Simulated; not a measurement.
# How long does CCSD(T) take for C3H4N?

C3H4N has 8 atoms, and is taken here with a charge of −1 and with spin multiplicity 1. A run at the CCSD(T)/def2-TZVPPD level (216 basis functions) took 1.9 min, on 2 threads of an Arm Neoverse V1. Every run below took under five minutes.

Neighbour distances: C–N 1.36 Å, C–C 1.52 Å, C–H 1.09 to 1.10 Å. Single points, run with an electronic-structure code. Settings: def2-TZVPPD (216 functions). Hardware for each run: 2 threads of an Arm Neoverse V1.
- PBE-D4: 2.9 s; energy −171.23113 hartree
- r²SCAN-D4: 6.0 s; energy −171.33401 hartree
- B3LYP-D4: 4.1 s; energy −171.44975 hartree
- PBE0-D4: 3.6 s; energy −171.23346 hartree, HOMO–LUMO gap 3.28 eV
- ωB97M-V: 13 s; energy −171.36113 hartree
- CCSD(T) (4 frozen orbitals): 1.9 min; energy −171.06915 hartree, correlation energy −0.78000 hartree

With matching settings and hardware, r²SCAN-D4 took about 2.1 times as long as PBE-D4, ωB97M-V about 4.5 times and CCSD(T) about 38 times. The highest filled level lies above zero in at least one run, where the extra charge is then held only by the finite basis.

The CCSD(T) run was launched with `dft run in.yaml --threads 2 --pin off --events-out ev --progress --plain --max-ram 4352MiB`.

Times are wall-clock times, each measured once on a shared host, where other jobs can slow it. The program was a development build of December 2026, and later builds may differ in speed. Unless noted, its times include a search for a lower state from other starts. The results hold for the settings shown, and need not be converged.
